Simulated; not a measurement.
V3Se4 at 2 levels of theory: results, times and hardware

The system is a crystal of composition V3Se4. A run at the r²SCAN level (14 atoms, 7×7×2 k mesh) needed 42 s, on 2 threads of an AMD EPYC 9R45 (Zen 5).

Cell: 14 atoms, space group C2/m, edges of 6.846, 6.846 and 12.408 Å, angles of 115.3°, 115.3° and 29.3°, 18.24 Å³ per atom. Single points with forces and stress, computed with an electronic-structure code. Settings: a 7×7×2 k mesh; no spin polarisation. Each run used 2 threads of an AMD EPYC 9R45 (Zen 5).

Method  Basis                         Gap (eV)  Pressure (GPa)  Largest force (eV/Å)  Wall time  Notes
PBE     PAW (an earlier set), 420 eV  none      −3.3            0.776                 14 s
r²SCAN  PAW (an earlier set), 500 eV  none      −4.4            0.900                 42 s       also fields on a grid

No cost ratio is given, since the runs differ in settings. The forces show that the atoms are well away from equilibrium.

The r²SCAN run was launched with:
    dft run input.yaml --threads 2 --pin off --max-ram 5632MiB --backend cpu --events-out ev --progress --plain --runs-dir out

Times are wall-clock times, each measured once on a shared host, where other jobs can slow it. The times of the program are those of a development build of December 2026. Results belong to these settings; their convergence is not shown here.
